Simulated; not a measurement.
CuIn2: results and run times by method

The system is a crystal of composition CuIn2. A relaxation of cell and atoms at the r²SCAN level (6 atoms, 8×8×8 k mesh) took 2.4 min, on 1 thread of an Arm Neoverse V2. Every run below took under five minutes.

Starting cell: 6 atoms, space group Fd-3m, edges of 5.721 Å, angles of 60°, 22.07 Å³ per atom. Relaxations of cell and atoms, computed with an electronic-structure code. Settings: no spin polarisation.

Method  Basis        k mesh  Relaxed volume (Å³/atom)  Gap (eV)  Wall time  Hardware
PBE     PAW, 420 eV  4×4×4   25.31                     none      19 s       1 thread, Intel Xeon Platinum 8259CL (Cascade Lake)
r²SCAN  PAW, 500 eV  8×8×8   23.64                     none      2.4 min    1 thread, Arm Neoverse V2

No cost ratio is given, since the runs differ in hardware and settings.

The r²SCAN run was launched with:
    dft run input.yaml --threads 1 --pin off --max-ram 2560MiB --backend cpu --events-out ev --progress --plain --runs-dir out

Each time is the wall time of a single run on a shared host, where other jobs can slow it. The times of the program are those of a development build of December 2026. The results hold for the settings shown, and need not be converged.
